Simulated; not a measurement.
# Timings for C5H6NOP: HF and r²SCAN

C5H6NOP (SMILES Nc1ccc(O)pc1) has 14 atoms, and is taken here as neutral and with spin multiplicity 1. A run at the r²SCAN-D4/def2-SVP level (146 basis functions) needed 4.2 s, on 2 threads of an Arm Neoverse V2. Every run below took under ten seconds.

Neighbour distances include: C–P 1.73 to 1.75 Å, C–O 1.37 Å, C–N 1.38 Å, C–C 1.38 to 1.40 Å. Single points, computed with an electronic-structure code. Each one ran with 2 threads of an Arm Neoverse V2.

| Method | Basis | Energy (hartree) | HOMO–LUMO gap (eV) | Wall time | Notes |
| --- | --- | --- | --- | --- | --- |
| r²SCAN-D4 | def2-SVP (146 functions) | −664.91096 | 2.95 | 4.2 s | no search from other starts |
| HF | STO-3G (50 functions) | −654.96183 | – | 0.32 s |  |

No cost ratio is given, since the runs differ in settings.

The r²SCAN-D4/def2-SVP run was launched with `dft run input.yaml --threads 2 --pin off --max-ram 5220MiB --events-out events.jsonl --progress --plain --runs-dir runs`.

Each time is the wall time of a single run on a shared host, where other jobs can slow it. The program was a development build of December 2026, and later builds may differ in speed. Unless noted, its times include a search for a lower state from other starts. Results belong to these settings; their convergence is not shown here.
